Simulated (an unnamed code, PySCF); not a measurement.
# C2H6BN: results and run times by method

C2H6BN has 10 atoms, and is taken here as neutral and with spin multiplicity 1. A run at the CCSD(T)/def2-TZVPP level (208 basis functions) finished in 65 s in the unnamed code, on 4 threads of an Intel Xeon at 2.5 GHz, building on an earlier run.

Neighbour distances include: C–N 1.16 Å, B–N 1.53 Å, C–C 1.45 Å, C–H 1.10 Å. Single points, computed with the unnamed code. Settings: no search from other starts. Hardware for each run: 4 threads of an Intel Xeon at 2.5 GHz.

| Method | Basis | Energy (hartree) | Correlation energy (hartree) | HOMO–LUMO gap (eV) | Dipole (D) | Wall time | Notes |
| --- | --- | --- | --- | --- | --- | --- | --- |
| LDA | def2-TZVP (160 functions) | −157.96313 | – | 4.85 | – | 2.5 s | started from an earlier run |
| PBE-D4 | def2-TZVP (160 functions) | −159.24056 | – | 4.94 | 6.90 | 3.8 s | started from an earlier run; also forces |
| B97M-V | def2-TZVP (160 functions) | −159.45433 | – | 5.46 | – | 8.5 s | started from an earlier run |
| r²SCAN-D4 | def2-TZVP (160 functions) | −159.35412 | – | 5.40 | – | 5.5 s | started from an earlier run |
| HF | 6-31G (48 functions) | −158.25359 | – | 14.15 | – | 1.0 s |  |
| B3LYP-D4 | def2-TZVP (160 functions) | −159.47580 | – | 6.68 | – | 3.5 s | started from an earlier run |
| LC-ωPBE | def2-TZVP (160 functions) | −159.33719 | – | 12.13 | – | 4.1 s | started from an earlier run |
| PBE0-D4 | def2-TZVP (160 functions) | −159.25405 | – | 7.13 | – | 3.7 s | started from an earlier run |
| B2PLYP | def2-TZVP (160 functions) | −159.30572 | – | – | – | 7.0 s | 4 frozen orbitals; started from an earlier run |
| MP2 | def2-TZVP (160 functions) | −159.02354 | −0.63815 | – | – | 3.3 s | 4 frozen orbitals; started from an earlier run |
| RPA@PBE | def2-TZVP (160 functions) | −159.39838 | −1.05800 | – | – | 6.0 s | 4 frozen orbitals; started from an earlier run |
| CCSD(T) | def2-TZVPP (208 functions) | −159.10116 | −0.71425 | – | – | 65 s | 4 frozen orbitals; started from an earlier run |

No ratio to PBE-D4/def2-TZVP is drawn for the higher levels, since the runs differ in settings.

Another geometry was used too. Neighbour distances include: C–N 1.15 Å, B–N 1.53 Å, C–C 1.45 Å, C–H 1.10 Å. NMR calculations, computed with PySCF 2.14.0 (with in-house routines). Settings: density fitting. Each one ran with 1 thread of an Arm Neoverse N1.

| Method | Basis | Mean C shielding (ppm) | Mean H shielding (ppm) | HOMO–LUMO gap (eV) | Notes |
| --- | --- | --- | --- | --- | --- |
| KT3 | pcSseg-2 (228 functions) | 128.2 | 29.20 | 5.06 |  |
| PBE0 | pcSseg-1 (98 functions) | 126.8 | 29.11 | 7.22 | also field gradients and fields on a grid |

The CCSD(T)/def2-TZVPP run was launched with `dft run in.yaml --threads 4 --pin off --events-out ev --progress --plain --max-ram 3916MiB`.

Times are wall-clock times, each measured once on a shared host, where other jobs can slow it. The unnamed code was a development build of December 2026, and later builds may differ in speed. Results belong to these settings; their convergence is not shown here.
